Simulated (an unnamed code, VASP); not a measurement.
# Ga2As2: results and run times by method

The system is a wire of composition Ga2As2. A relaxation of the atoms and part of the cell at the r²SCAN level (4 atoms, 1×1×15 k mesh) took 27 min in the unnamed code, on 2 threads of an Intel Xeon at 2.5 GHz (Skylake/Cascade Lake).

Starting cell: 4 atoms, edges of 11.300, 9.300 and 4.417 Å, angles of 90°. Relaxation of the atoms and part of the cell, run with the unnamed code. Further output: populations and fields on a grid. Settings: plane waves to 500 eV with PAW; a 1×1×15 k mesh; spin-polarised. r²SCAN took 27 min on 2 threads of an Intel Xeon at 2.5 GHz (Skylake/Cascade Lake). Result: gap 0.51 eV.

Another structure of this composition: 4 atoms, edges of 11.400, 9.300 and 4.874 Å, angles of 90°. Single point with forces, stress and populations, run with VASP 6.6.1. Settings: plane waves to 520 eV with PAW (As, Ga_d); a 1×1×15 k mesh; spin-polarised; PBE. Result: no gap, largest force 0.022 eV/Å, net moment 0.40 μB.

The r²SCAN run was launched with `dft run input.yaml --threads 2 --pin off --max-ram 5120MiB --backend cpu --events-out ev --progress --plain --runs-dir out`.

Each time is the wall time of a single run on a host shared with other jobs, which makes it rough. The times of the unnamed code are those of a development build of December 2026. With spin, its times can include a search for a lower state. Gaps lie between the cell's highest filled and lowest empty level on the k mesh. The 1×1×15 mesh is coarse, and a denser one would cost more. Some runs may not have reached the lowest state. The results hold for the settings shown, and need not be converged.
